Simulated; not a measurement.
# CH5FGe2: results and run times by method

CH5FGe2 (SMILES [CH3][Ge]([F])=[GeH2]) has 9 atoms, and is taken here as neutral and with spin multiplicity 1. A run at the r²SCAN-D4/def2-SVP level (117 basis functions) took 5.1 s, on 2 threads of an Arm Neoverse N1. Every run below took under ten seconds.

Neighbour distances include: Ge–Ge 2.63 Å, Ge–F 2.00 Å, Ge–C 2.03 Å, Ge–H 1.58 Å. Single points, run with an electronic-structure code. Each run used 2 threads of an Arm Neoverse N1.
- r²SCAN-D4 (def2-SVP, 117 functions; no search from other starts): 5.1 s; energy −4294.24433 hartree
- HF (STO-3G, 51 functions): 0.65 s; energy −4241.78364 hartree

No ratio is drawn from the two times, since the runs differ in settings.

The r²SCAN-D4/def2-SVP run was launched with `dft run input.yaml --threads 2 --pin off --max-ram 4350MiB --events-out events.jsonl --progress --plain --runs-dir runs`.

Times are wall-clock times, each measured once on a host shared with other jobs, which makes it rough. The program was a development build of December 2026, and later builds may differ in speed. Unless noted, its times include a search for a lower state from other starts. Results belong to these settings; their convergence is not shown here.
